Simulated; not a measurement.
# Pt5Ni: results and run times by method

The system is a crystal of composition Pt5Ni. A run at the r²SCAN level (6 atoms, 14×14×4 k mesh) took 3.2 min, on 4 threads of an Intel Xeon Platinum 8259CL (Cascade Lake). Every run below took under five minutes.

Cell: 6 atoms, space group P4/mmm, edges of 2.777, 2.777 and 11.590 Å, angles of 90°, 14.89 Å³ per atom. Single points with forces, stress and populations, computed with an electronic-structure code. Settings: spin-polarised. Each run used 4 threads of an Intel Xeon Platinum 8259CL (Cascade Lake).
- PBE (plane waves to 420 eV with PAW; 6×6×2 mesh): 10 s; no gap, pressure −0.7 GPa, largest force 0.015 eV/Å, net moment 1.48 μB
- r²SCAN (plane waves to 500 eV with PAW; 14×14×4 mesh; also bands on a path, DOS, Bader charges and fields on a grid): 3.2 min; no gap, pressure −4.9 GPa, largest force 0.099 eV/Å, net moment 2.78 μB

No ratio is drawn from the two times, since the runs differ in settings.

The r²SCAN run was launched with `dft run input.yaml --threads 4 --pin off --max-ram 8192MiB --backend cpu --events-out ev --progress --plain --runs-dir out`.

Each time is the wall time of a single run on a shared host, where other jobs can slow it. The times of the program are those of a development build of December 2026. With spin, its times can include a search for a lower state. Some runs may not have reached the lowest state. The results hold for the settings shown, and need not be converged.
